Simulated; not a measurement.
# What PBE and PBE0 cost for C6H18PdS2

C6H18PdS2 has 27 atoms, and is taken here with a charge of +1 and with spin multiplicity 2. A run at the PBE0-D4/def2-TZVP level (408 basis functions) needed 92 s, on 4 threads of an Arm Neoverse V1. Every run below took under five minutes.

Neighbour distances: Pd–S 2.44 to 2.45 Å, Pd–C 2.04 Å, C–S 1.82 Å, C–H 1.11 Å. Single points, computed with an electronic-structure code. Settings: unrestricted; no search from other starts; core potential. Each run used 4 threads of an Arm Neoverse V1.
- PBE-D4 (def2-TZVP, 408 functions; started from an earlier run): 22 s; energy −1163.00072 hartree
- r²SCAN-D4 (def2-TZVP, 408 functions; started from an earlier run): 48 s; energy −1163.49067 hartree
- B3LYP-D3(BJ) (def2-mTZVPP, 291 functions; also forces): 33 s; energy −1163.74599 hartree
- PBE0-D4 (def2-TZVP, 408 functions): 92 s; energy −1163.06165 hartree

No ratio to PBE-D4/def2-TZVP is drawn for r²SCAN-D4/def2-TZVP, B3LYP-D3(BJ)/def2-mTZVPP or PBE0-D4/def2-TZVP, because of different settings or a start from an earlier run.

The PBE0-D4/def2-TZVP run was launched with `dft run in.yaml --threads 4 --pin off --events-out ev --progress --plain --max-ram 9574MiB`.

Times are wall-clock times, each measured once on a host shared with other jobs, which makes it rough. The program was a development build of December 2026, and later builds may differ in speed. The results hold for the settings shown, and need not be converged.
